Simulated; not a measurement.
# How long does full CI take for B2H?

B2H has 3 atoms, and is taken here with a charge of +1 and with spin multiplicity 5, which need not be its ground state. A run at the full CI/cc-pVDZ level (33 basis functions) needed 99 s, on 1 thread of an AMD EPYC 7R13 (Zen 3). Every run below took under five minutes.

Neighbour distances: B–B 1.52 Å, B–H 1.18 Å. Single points, run with an electronic-structure code.

| Method | Basis | Energy (hartree) | Correlation energy (hartree) | Wall time | Hardware | Notes |
| --- | --- | --- | --- | --- | --- | --- |
| PBE | cc-pVTZ (74 functions) | −49.50590 | – | 0.84 s | 1 thread, Intel Xeon 6975P-C (Granite Rapids) | unrestricted |
| r²SCAN | cc-pVTZ (74 functions) | −49.56640 | – | 1.9 s | 1 thread, Intel Xeon 6975P-C (Granite Rapids) | unrestricted; also forces |
| HF | cc-pVTZ (74 functions) | −49.32977 | – | 0.33 s | 1 thread, Intel Xeon 6975P-C (Granite Rapids) | unrestricted |
| B3LYP | cc-pVTZ (74 functions) | −49.58939 | – | 0.57 s | 1 thread, Intel Xeon 6975P-C (Granite Rapids) | unrestricted |
| BHLYP | cc-pVTZ (74 functions) | −49.55611 | – | 0.72 s | 1 thread, Intel Xeon 6975P-C (Granite Rapids) | unrestricted |
| r²SCANh | cc-pVTZ (74 functions) | −49.56366 | – | 0.96 s | 1 thread, Intel Xeon 6975P-C (Granite Rapids) | unrestricted |
| B2PLYP | cc-pVTZ (74 functions) | −49.52693 | – | 0.87 s | 1 thread, Intel Xeon 6975P-C (Granite Rapids) | 2 frozen orbitals; unrestricted |
| MP2 | def2-SVP (33 functions) | −49.33794 | −0.06577 | 0.09 s | 1 thread, Intel Xeon 6975P-C (Granite Rapids) | 2 frozen orbitals; unrestricted; density fitting |
| RPA@PBE | cc-pVTZ (74 functions) | −49.55487 | −0.25122 | 0.78 s | 1 thread, Intel Xeon 6975P-C (Granite Rapids) | 2 frozen orbitals; unrestricted |
| FIC-NEVPT4(SD)(4,8) | STO-3G (11 functions) | −48.74090 | – | 1.4 s | 1 thread, Intel Xeon Platinum 8259CL (Cascade Lake) | frozen core; restricted open-shell |
| CCSD(T) | 6-31G (20 functions) | −49.36094 | −0.07970 | 0.66 s | 1 thread, Intel Xeon Platinum 8259CL (Cascade Lake) | 2 frozen orbitals; restricted open-shell |
| CCSDT(Q) | 6-31G (20 functions) | −49.36230 | −0.08107 | 2.3 s | 1 thread, Intel Xeon Platinum 8259CL (Cascade Lake) | 2 frozen orbitals; restricted open-shell |
| CCSDTQ | 6-31G (20 functions) | −49.36238 | −0.08115 | 11 s | 1 thread, Intel Xeon Platinum 8259CL (Cascade Lake) | 2 frozen orbitals; restricted open-shell |
| full CI | cc-pVDZ (33 functions) | −49.41813 | – | 99 s | 1 thread, AMD EPYC 7R13 (Zen 3) | 2 frozen orbitals; restricted open-shell |

No ratio to PBE/cc-pVTZ is drawn for the higher levels, because of different hardware or settings or searches for a lower state. CCSDTQ/6-31G lies 1.44 millihartree below CCSD(T)/6-31G. The T1 diagnostic reaches 0.095, so coupled cluster is less dependable here than usual.

The full CI/cc-pVDZ run was launched with `dft run in.yaml --threads 1 --pin off --events-out ev --progress --plain --max-ram 4096MiB --backend cpu`.

Times are wall-clock times, each measured once on a shared host, where other jobs can slow it. The program was a development build of December 2026, and later builds may differ in speed. Unless noted, its times include a search for a lower state from other starts. The results hold for the settings shown, and need not be converged.
